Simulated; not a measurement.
# The cost of calculations on C2H6Ge

C2H6Ge has 9 atoms, and is taken here with a charge of +1 and with spin multiplicity 2. A run at the PBE0-D4/def2-TZVP level (146 basis functions) finished in 2.3 s, on 4 threads of an Arm Neoverse V2, building on an earlier run.

Neighbour distances: Ge–C 2.01 Å, C–H 1.10 Å. Single points, computed with an electronic-structure code. Settings: def2-TZVP (146 functions); unrestricted; no search from other starts; started from an earlier run. Hardware for each run: 4 threads of an Arm Neoverse V2.

| Method | Energy (hartree) | Wall time |
| --- | --- | --- |
| PBE-D4 | −2156.09648 | 1.6 s |
| r²SCAN-D4 | −2156.45901 | 3.7 s |
| PBE0-D4 | −2156.16140 | 2.3 s |

No ratio to PBE-D4 is drawn for r²SCAN-D4 or PBE0-D4, because of a start from an earlier run.

The PBE0-D4 run was launched with `dft run in.yaml --threads 4 --pin off --events-out ev --progress --plain --max-ram 3916MiB`.

Each time is the wall time of a single run on a host shared with other jobs, which makes it rough. The times of the program are those of a development build of December 2026. Results belong to these settings; their convergence is not shown here.
